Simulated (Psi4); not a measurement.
# C2H2ClO at 4 levels of theory: results, times and hardware

C2H2ClO (SMILES [O-]C=CCl) has 6 atoms, and is taken here with a charge of −1 and with spin multiplicity 3, which need not be its ground state. A run at the B2PLYP/def2-SVPD level (106 basis functions) finished in 85 s in Psi4, on 1 thread of an Intel Xeon Platinum 8175M (Skylake). Every run below took under five minutes.

Neighbour distances: C–Cl 1.76 Å, C–O 1.26 Å, C–C 1.35 Å, C–H 1.08 to 1.12 Å. Single points, run with Psi4 1.11. Settings: unrestricted.

| Method | Basis | Energy (hartree) | Wall time | Hardware | Notes |
| --- | --- | --- | --- | --- | --- |
| HF | STO-3G (26 functions) | −604.07894 | 4.2 s | 1 thread, Intel Xeon Platinum 8375C (Ice Lake) | also forces |
| B3LYP | 6-31G* (68 functions) | −612.66634 | 27 s | 1 thread, Intel Xeon Platinum 8375C (Ice Lake) | Cartesian functions |
| ωB97X | def2-SVPD (106 functions) | −612.41783 | 78 s | 1 thread, Intel Xeon Platinum 8175M (Skylake) |  |
| B2PLYP | def2-SVPD (106 functions) | −612.17019 | 85 s | 1 thread, Intel Xeon Platinum 8175M (Skylake) | 8 frozen orbitals; density fitting for correlation |

No ratio to HF/STO-3G is drawn for B3LYP/6-31G*, ωB97X/def2-SVPD or B2PLYP/def2-SVPD, since the runs differ in hardware or settings. The highest filled level lies above zero in at least one run, where the extra charge is then held only by the finite basis.

The B2PLYP/def2-SVPD run was launched with `python calc.py`.

Each time is the wall time of a single run on a shared host, where other jobs can slow it. The results hold for the settings shown, and need not be converged.
